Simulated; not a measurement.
How long does CCSD(T) take for C4H2Mg?

C4H2Mg has 7 atoms, and is taken here as neutral and with spin multiplicity 1. A run at the CCSD(T)/def2-TZVPP level (184 basis functions) took 29 s, on 4 threads of an AMD EPYC 7R43 (Zen 3), building on an earlier run. Every run below took under a minute.

Neighbour distances: Mg–C 2.03 Å, C–C 1.24 Å, C–H 1.08 Å. Single points, run with an electronic-structure code. Settings: no search from other starts; started from an earlier run. Each one ran with 4 threads of an AMD EPYC 7R43 (Zen 3).

Method        Basis                       Energy (hartree)  Correlation energy (hartree)  HOMO–LUMO gap (eV)  Wall time  Notes
BLYP-D4       def2-TZVP (168 functions)   −353.61034        –                             4.87                1.0 s
PBE-D4        def2-TZVP (168 functions)   −353.31378        –                             4.98                0.90 s
B97M-V        def2-TZVP (168 functions)   −353.60128        –                             5.26                3.0 s
r²SCAN-D4     def2-TZVP (168 functions)   −353.51746        –                             5.51                1.6 s
CAM-B3LYP-D4  def2-TZVP (168 functions)   −353.55491        –                             9.05                1.4 s
r²SCAN0-D4    def2-TZVP (168 functions)   −353.48806        –                             7.23                1.8 s
r²SCANh-D4    def2-TZVP (168 functions)   −353.50539        –                             6.21                1.9 s
PBE-QIDH      def2-TZVP (168 functions)   −353.27348        –                             –                   2.0 s      5 frozen orbitals
MP2           def2-TZVP (168 functions)   −352.98490        −0.79020                      –                   1.0 s      5 frozen orbitals
RPA@PBE       def2-TZVP (168 functions)   −353.39364        −1.23756                      –                   1.7 s      5 frozen orbitals
CCSD(T)       def2-TZVPP (184 functions)  −353.04930        −0.85384                      –                   29 s       5 frozen orbitals

No ratio to PBE-D4/def2-TZVP is drawn for the higher levels, because of different settings or a start from an earlier run.

The CCSD(T)/def2-TZVPP run was launched with:
    dft run in.yaml --threads 4 --pin off --events-out ev --progress --plain --max-ram 3916MiB

Times are wall-clock times, each measured once on a host shared with other jobs, which makes it rough. The program was a development build of December 2026, and later builds may differ in speed. The results hold for the settings shown, and need not be converged.
